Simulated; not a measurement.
# How long does CCSD(T) take for C6H6OSi?

C6H6OSi (SMILES C#Cc1coc([SiH3])c1) has 14 atoms, and is taken here as neutral and with spin multiplicity 1. A run at the CCSD(T)/def2-SVP level (146 basis functions) took 2.3 min, on 2 threads of an AMD EPYC (Zen 3). Every run below took under five minutes.

Neighbour distances include: Si–C 1.87 Å, C–O 1.35 to 1.38 Å, C–C 1.21 to 1.44 Å, Si–H 1.49 Å. Single points, run with an electronic-structure code. Each one ran with 2 threads of an AMD EPYC (Zen 3).

| Method | Basis | Energy (hartree) | Correlation energy (hartree) | Wall time | Notes |
| --- | --- | --- | --- | --- | --- |
| MP2 | def2-TZVPP (343 functions) | −595.80447 | −1.27966 | 87 s | 12 frozen orbitals |
| CCSD(T) | def2-SVP (146 functions) | −595.21955 | −1.14172 | 2.3 min | 12 frozen orbitals |

No cost ratio is given, since the runs differ in settings.

Another geometry was used too. Neighbour distances include: Si–C 1.87 Å, C–O 1.34 to 1.36 Å, C–C 1.20 to 1.42 Å, Si–H 1.46 Å. Single point, run with an electronic-structure code. Settings: def2-SVP (146 functions); no search from other starts. r²SCAN-D4 took 8.1 s on 2 threads of an AMD EPYC (Zen 3). Result: energy −596.34558 hartree, HOMO–LUMO gap 4.54 eV.

The CCSD(T)/def2-SVP run was launched with `dft run input.yaml --threads 2 --pin off --max-ram 5220MiB --events-out events.jsonl --progress --plain --runs-dir runs`.

Times are wall-clock times, each measured once on a host shared with other jobs, which makes it rough. The times of the program are those of a development build of December 2026. Unless noted, its times include a search for a lower state from other starts. Results belong to these settings; their convergence is not shown here.
